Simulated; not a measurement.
# How long does CCSD(T) take for Li4S2?

Li4S2 has 6 atoms, and is taken here with a charge of +1 and with spin multiplicity 2. A run at the CCSD(T)/def2-TZVPP level (160 basis functions) needed 69 s, on 4 threads of an Arm Neoverse V1, building on an earlier run.

Neighbour distances: Li–S 2.18 to 2.28 Å, Li–Li 2.76 Å. Single points, run with an electronic-structure code. Settings: unrestricted; no search from other starts. Each one ran with 4 threads of an Arm Neoverse V1.

| Method | Basis | Energy (hartree) | Correlation energy (hartree) | Wall time | Notes |
| --- | --- | --- | --- | --- | --- |
| LDA | def2-TZVP (130 functions) | −823.21331 | – | 0.80 s | started from an earlier run |
| PBE-D4 | def2-TZVP (130 functions) | −826.06748 | – | 1.8 s | started from an earlier run |
| B97M-V | def2-TZVP (130 functions) | −826.39911 | – | 7.0 s | started from an earlier run |
| r²SCAN-D4 | def2-TZVP (130 functions) | −826.42964 | – | 4.4 s | started from an earlier run |
| HF | 6-31G (62 functions) | −824.84071 | – | 0.45 s |  |
| BHLYP-D4 | def2-TZVP (130 functions) | −826.49584 | – | 2.6 s | started from an earlier run |
| HSE06-D4 | def2-TZVP (130 functions) | −826.12502 | – | 2.2 s | started from an earlier run |
| ωB97M-V | def2-TZVP (130 functions) | −826.41422 | – | 20 s | started from an earlier run |
| MP2 | def2-TZVP (130 functions) | −825.38578 | −0.46574 | 1.2 s | 10 frozen orbitals; started from an earlier run |
| RPA@PBE | def2-TZVP (130 functions) | −825.77047 | −0.89801 | 2.7 s | 10 frozen orbitals; started from an earlier run |
| CCSD(T) | def2-TZVPP (160 functions) | −825.47244 | −0.55054 | 69 s | 10 frozen orbitals; started from an earlier run |

No ratio to PBE-D4/def2-TZVP is drawn for the higher levels, because of different settings or a start from an earlier run. The T1 diagnostic reaches 0.049, so coupled cluster is less dependable here than usual.

The CCSD(T)/def2-TZVPP run was launched with `dft run in.yaml --threads 4 --pin off --events-out ev --progress --plain --max-ram 3916MiB`.

Times are wall-clock times, each measured once on a shared host, where other jobs can slow it. The times of the program are those of a development build of December 2026. The results hold for the settings shown, and need not be converged.
